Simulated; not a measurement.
# How long does r²SCAN take for Mg27SbO26?

The system is a supercell of composition Mg27SbO26 with a charge of −1 per cell. A run at the r²SCAN level (54 atoms, 3×3×3 k mesh) needed 2.3 min, on 1 thread of an Arm Neoverse V2. Every run below took under five minutes.

Starting cell: 54 atoms, edges of 8.946 Å, angles of 60°, 9.37 Å³ per atom. Relaxation of the atoms, computed with an electronic-structure code. Further output: populations and field gradients. Settings: plane waves to 420 eV with PAW; a 3×3×3 k mesh; no spin polarisation. PBE took 3.4 min on 1 thread of an Arm Neoverse V2. Result: gap 1.73 eV.

Cell: 54 atoms, edges of 8.946 Å, angles of 60°, 9.37 Å³ per atom. Its atoms' positions may differ from those above. Single point with forces, stress, populations and field gradients, computed with an electronic-structure code. Settings: plane waves to 500 eV with PAW; a 3×3×3 k mesh; no spin polarisation. r²SCAN took 2.3 min on 1 thread of an Arm Neoverse V2. Result: gap 2.37 eV, largest force 0.092 eV/Å.

The r²SCAN run was launched with `dft run input.yaml --threads 1 --pin off --max-ram 3072MiB --backend cpu --events-out ev --progress --plain --runs-dir out`.

Each time is the wall time of a single run on a host shared with other jobs, which makes it rough. The program was a development build of December 2026, and later builds may differ in speed. Gaps lie between the cell's highest filled and lowest empty level on the k mesh. The results hold for the settings shown, and need not be converged.
